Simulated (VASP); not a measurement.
# Timings for WZn: PBE and r²SCAN

The system is a crystal of composition WZn. A relaxation of cell and atoms at the r²SCAN level (4 atoms, 6×6×6 k mesh) finished in 9.6 min in VASP, with 1 MPI rank on an AMD EPYC (Zen 5). Every run below took under ten minutes.

Starting cell: 4 atoms, space group Fd-3m, edges of 4.506 Å, angles of 60°, 16.17 Å³ per atom. Relaxations of cell and atoms, run with VASP 6.6.1. Settings: a 6×6×6 k mesh; no spin polarisation.
- PBE (plane waves to 600 eV with PAW (W_sv, Zn)): 82 s with 1 MPI rank on an Intel Xeon Platinum 8488C (Sapphire Rapids); relaxed volume 15.40 Å³/atom, no gap
- r²SCAN (plane waves to 550 eV with PAW (W_sv, Zn)): 9.6 min with 1 MPI rank on an AMD EPYC (Zen 5); relaxed volume 15.08 Å³/atom, no gap

No ratio is drawn from the two times, since the runs differ in hardware and settings. The time of r²SCAN includes a first relaxation with PBE, which took 2.0 min.

Each step of the r²SCAN run was launched with `mpirun -np 1 vasp_std > vasp.out`.

Each time is the wall time of a single run on a host shared with other jobs, which makes it rough. Results belong to these settings; their convergence is not shown here.
